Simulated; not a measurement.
# CaSiN2 at 4 levels of theory: results, times and hardware

The system is a crystal of composition CaSiN2. A run at the HSE06 level (8 atoms, 6×2×4 k mesh) finished in 28 s, on one NVIDIA H100 GPU and 2 threads of an AMD EPYC 7R13 (Zen 3). Every run below took under five minutes.

Cell: 8 atoms, space group Pmn2_1, edges of 3.107, 6.513 and 4.857 Å, angles of 90°, 12.29 Å³ per atom. Single points with forces, stress and bands on a path, computed with an electronic-structure code. Settings: no spin polarisation.

| Method | Basis | k mesh | Gap (eV) | Pressure (GPa) | Largest force (eV/Å) | Wall time | Hardware | Notes |
| --- | --- | --- | --- | --- | --- | --- | --- | --- |
| PBE | PAW, 420 eV | 8×4×6 | 1.66 | 3.5 | 0.385 | 13 s | 2 threads, AMD EPYC 7R13 (Zen 3) |  |
| r²SCAN | PAW, 500 eV | 8×4×6 | 2.07 | 0.0 | 0.002 | 18 s | 2 threads, AMD EPYC 7R13 (Zen 3) | also fields on a grid |
| HSE06 | PAW, 420 eV | 6×2×4 | 2.83 | −0.5 | 0.088 | 28 s | 1 × NVIDIA H100 + 2 threads, AMD EPYC 7R13 (Zen 3) |  |
| PBE0 | PAW, 420 eV | 6×2×4 | 3.57 | −0.6 | 0.106 | 22 s | 1 × NVIDIA H100 + 2 threads, AMD EPYC 7R13 (Zen 3) | also fields on a grid |

No ratio to PBE is drawn for r²SCAN, HSE06 or PBE0, since the runs differ in hardware or settings.

Starting cell: 8 atoms, space group Pmn2_1, edges of 3.139, 6.549 and 4.886 Å, angles of 90°, 12.55 Å³ per atom. Relaxation of cell and atoms, run with an electronic-structure code. Settings: plane waves to 500 eV with PAW; an 8×4×6 k mesh; no spin polarisation. r²SCAN took 80 s on 2 threads of an AMD EPYC 7R13 (Zen 3). Result: relaxed volume 12.29 Å³/atom, gap 2.07 eV.

The r²SCAN (relaxation) run was launched with `dft run input.yaml --threads 2 --pin off --max-ram 20275MiB --backend cpu --events-out ev --progress --plain --runs-dir out`.

Each time is the wall time of a single run on a shared host, where other jobs can slow it. Other jobs may have used the GPU too. The times of the program are those of a development build of December 2026. Gaps are read on the k mesh, which can miss the band edges. Results belong to these settings; their convergence is not shown here.
